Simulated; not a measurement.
What HF and r²SCAN cost for C2H3SbSi

C2H3SbSi (SMILES C#C[SiH]=[SbH]) has 7 atoms, and is taken here as neutral and with spin multiplicity 1. A run at the r²SCAN-D4/def2-SVP level (87 basis functions) finished in 2.4 s, on 1 thread of an Intel Xeon Platinum 8259CL (Cascade Lake). Every run below took under ten seconds.

Neighbour distances include: Si–Sb 2.40 Å, Si–C 1.84 Å, C–C 1.20 Å, Sb–H 1.71 Å. Single points, computed with an electronic-structure code. Each one ran with 1 thread of an Intel Xeon Platinum 8259CL (Cascade Lake).

Method     Basis                    Energy (hartree)  HOMO–LUMO gap (eV)  Wall time  Notes
r²SCAN-D4  def2-SVP (87 functions)  −607.53518        2.39                2.4 s      no search from other starts; core potential
HF         STO-3G (49 functions)    −6613.39307       –                   0.83 s

No cost ratio is given, since the runs differ in settings.

The r²SCAN-D4/def2-SVP run was launched with:
    dft run input.yaml --threads 1 --pin off --max-ram 2610MiB --events-out events.jsonl --progress --plain --runs-dir runs

Each time is the wall time of a single run on a shared host, where other jobs can slow it. The program was a development build of December 2026, and later builds may differ in speed. Unless noted, its times include a search for a lower state from other starts. The results hold for the settings shown, and need not be converged.
